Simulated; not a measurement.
C2H8GeO2: results and run times by method

C2H8GeO2 has 13 atoms, and is taken here with a charge of −1 and with spin multiplicity 2. A run at the B2GP-PLYP/aug-pcseg-2 level (427 basis functions) needed 7.9 min, on 4 threads of an Arm Neoverse V1. Every run below took under ten minutes.

Neighbour distances: Ge–O 1.77 Å, C–O 1.41 Å, Ge–H 1.53 Å, C–H 1.09 to 1.10 Å. Single points, computed with an electronic-structure code.

Method     Basis                        Energy (hartree)  Wall time  Hardware                    Notes
RPBE-D4    6-31G (79 functions)         −2307.89667       3.3 s      4 threads, Arm Neoverse N1  restricted open-shell; no search from other starts; also forces
B2GP-PLYP  aug-pcseg-2 (427 functions)  −2307.85577       7.9 min    4 threads, Arm Neoverse V1  13 frozen orbitals; unrestricted; density fitting

No ratio is drawn from the two times, since the runs differ in hardware and settings.

The B2GP-PLYP/aug-pcseg-2 run was launched with:
    dft run in.yaml --threads 4 --pin off --events-out ev --progress --plain --max-ram 11315MiB

Each time is the wall time of a single run on a host shared with other jobs, which makes it rough. The program was a development build of December 2026, and later builds may differ in speed. Unless noted, its times include a search for a lower state from other starts. Results belong to these settings; their convergence is not shown here.
